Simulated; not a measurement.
# CFGa at 10 levels of theory: results, times and hardware

CFGa has 3 atoms, and is taken here as neutral and with spin multiplicity 3, which need not be its ground state. A run at the CCSDT(Q)/cc-pVTZ level (103 basis functions) needed 44 s, on one NVIDIA H100 GPU and 2 threads of an AMD EPYC 7R13 (Zen 3).

Neighbour distances: Ga–F 1.74 Å, Ga–C 1.92 Å. Single points, run with an electronic-structure code. Settings: cc-pVTZ (103 functions); unrestricted.

| Method | Energy (hartree) | Correlation energy (hartree) | Dipole (D) | Wall time | Hardware | Notes |
| --- | --- | --- | --- | --- | --- | --- |
| PBE | −2062.30637 | – | – | 3.8 s | 1 × NVIDIA H100 + 2 threads, AMD EPYC 7R13 (Zen 3) |  |
| r²SCAN | −2062.66639 | – | 1.07 | 5.5 s | 1 × NVIDIA H100 + 2 threads, AMD EPYC 7R13 (Zen 3) | also forces |
| HF | −2060.51803 | – | – | 9.0 s | 1 thread, AMD EPYC 7R13 (Zen 3) |  |
| B3LYP | −2062.78805 | – | – | 5.5 s | 1 × NVIDIA H100 + 2 threads, AMD EPYC 7R13 (Zen 3) |  |
| HSE06 | −2062.33311 | – | – | 6.0 s | 1 × NVIDIA H100 + 2 threads, AMD EPYC 7R13 (Zen 3) |  |
| PBE0 | −2062.33915 | – | 1.13 | 4.9 s | 1 × NVIDIA H100 + 2 threads, AMD EPYC 7R13 (Zen 3) | also forces |
| B2PLYP | −2062.24030 | – | – | 8.5 s | 1 × NVIDIA H100 + 2 threads, AMD EPYC 7R13 (Zen 3) | 16 frozen orbitals |
| RPA@PBE | −2061.15935 | −0.69477 | – | 6.0 s | 1 × NVIDIA H100 + 2 threads, AMD EPYC 7R13 (Zen 3) | 16 frozen orbitals |
| CCSD(T) | −2060.97267 | −0.45461 | – | 11 s | 1 × NVIDIA H100 + 2 threads, AMD EPYC 7R13 (Zen 3) | 16 frozen orbitals; also forces |
| CCSDT(Q) | −2060.97544 | −0.45738 | – | 44 s | 1 × NVIDIA H100 + 2 threads, AMD EPYC 7R13 (Zen 3) | 16 frozen orbitals |

No ratio to PBE is drawn for the higher levels, because of different settings or searches for a lower state. CCSDT(Q) lies 2.77 millihartree below CCSD(T).

The CCSDT(Q) run was launched with `dft run in.yaml --threads 2 --pin off --events-out ev --progress --plain --max-ram 24576MiB --backend cuda --devices 0, --max-vram 18GiB`.

Each time is the wall time of a single run on a shared host, where other jobs can slow it. Other jobs may have used the GPU too. The times of the program are those of a development build of December 2026. Unless noted, its times include a search for a lower state from other starts. Results belong to these settings; their convergence is not shown here.
